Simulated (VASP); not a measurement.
Timings for CuGa15P16: PBE, HSE06 and more

The system is a supercell of composition CuGa15P16 with a charge of −2 per cell. A run at the HSE06 level (32 atoms, 1×1×1 shifted k mesh) needed 14 min in VASP, with 1 MPI rank on an AMD EPYC (Zen 5).

Cell: 32 atoms, edges of 9.442 Å, angles of 109.5°, 20.25 Å³ per atom. Single points with forces and stress, computed with VASP 6.6.1. Settings: a 1×1×1 shifted k mesh; no spin polarisation; symmetry off.

Method  Basis                      Largest force (eV/Å)  Wall time  Hardware                      Notes
PBE     PAW (Cu, Ga_d, P), 400 eV  0.009                 3.7 min    1 MPI rank, Intel Xeon
r²SCAN  PAW (Cu, Ga_d, P), 440 eV  0.095                 14 min     1 MPI rank, Intel Xeon        also fields on a grid
HSE06   PAW (Cu, Ga_d, P), 400 eV  0.255                 14 min     1 MPI rank, AMD EPYC (Zen 5)  PRECFOCK = Fast

No ratio to PBE is drawn for r²SCAN or HSE06, since the runs differ in hardware or settings. The times of r²SCAN and HSE06 include a first step with PBE, which took 4.2 min and 2.9 min.

Each step of the HSE06 run was launched with:
    mpirun -np 1 vasp_std > vasp.out

Each time is the wall time of a single run on a shared host, where other jobs can slow it. The 1×1×1 mesh is coarse, and a denser one would cost more. The results hold for the settings shown, and need not be converged.
